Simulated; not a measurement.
# How long does r²SCAN take for CH5FGaSi?

CH5FGaSi has 9 atoms, and is taken here as neutral and with spin multiplicity 2. A run at the r²SCAN-D4/def2-SVP level (103 basis functions) finished in 2.2 s, on 2 threads of an Intel Xeon 6975P-C (Granite Rapids). Every run below took under ten seconds.

Neighbour distances include: Ga–Si 2.50 Å, Ga–F 1.83 Å, Ga–C 2.03 Å, Ga–H 1.57 Å. Single points, computed with an electronic-structure code. Settings: unrestricted. Hardware for each run: 2 threads of an Intel Xeon 6975P-C (Granite Rapids).
- r²SCAN-D4 (def2-SVP, 103 functions; no search from other starts): 2.2 s; energy −2354.70421 hartree
- HF (STO-3G, 42 functions): 3.0 s; energy −2324.85645 hartree

No cost ratio is given, since the runs differ in settings. ⟨S²⟩ of the unrestricted determinant reaches 1.10, against 0.75 for a pure spin state.

The r²SCAN-D4/def2-SVP run was launched with `dft run input.yaml --threads 2 --pin off --max-ram 4350MiB --events-out events.jsonl --progress --plain --runs-dir runs`.

Times are wall-clock times, each measured once on a shared host, where other jobs can slow it. The times of the program are those of a development build of December 2026. Unless noted, its times include a search for a lower state from other starts. Results belong to these settings; their convergence is not shown here.
